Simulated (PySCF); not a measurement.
What B97-2 and PBE0 cost for C3H10GeSi

C3H10GeSi (SMILES C=C[SiH2][CH2][GeH3]) has 15 atoms, and is taken here as neutral and with spin multiplicity 1. A TDDFT calculation at the PBE0/def2-SVPD level (202 basis functions) needed 25 s in PySCF, on 1 thread of an Arm Neoverse V2. Every run below took under a minute.

Neighbour distances include: Ge–C 1.96 Å, Si–C 1.88 to 1.90 Å, C–C 1.32 Å, Ge–H 1.50 Å. TDDFT calculations with polarisability, computed with PySCF 2.14.0 (with in-house routines). Settings: def2-SVPD (202 functions); density fitting. Each one ran with 1 thread of an Arm Neoverse V2.

Method  Lowest singlet excitation (eV)  HOMO–LUMO gap (eV)  Wall time  Notes
B97-2   6.44                            7.34                23 s       3 singlets and 2 triplets; continuum solvent, chloroform
PBE0    6.50                            7.62                25 s       6 singlets and 2 triplets

No cost ratio is given, since the runs differ in settings.

Times are wall-clock times, each measured once on a host shared with other jobs, which makes it rough. The results hold for the settings shown, and need not be converged.
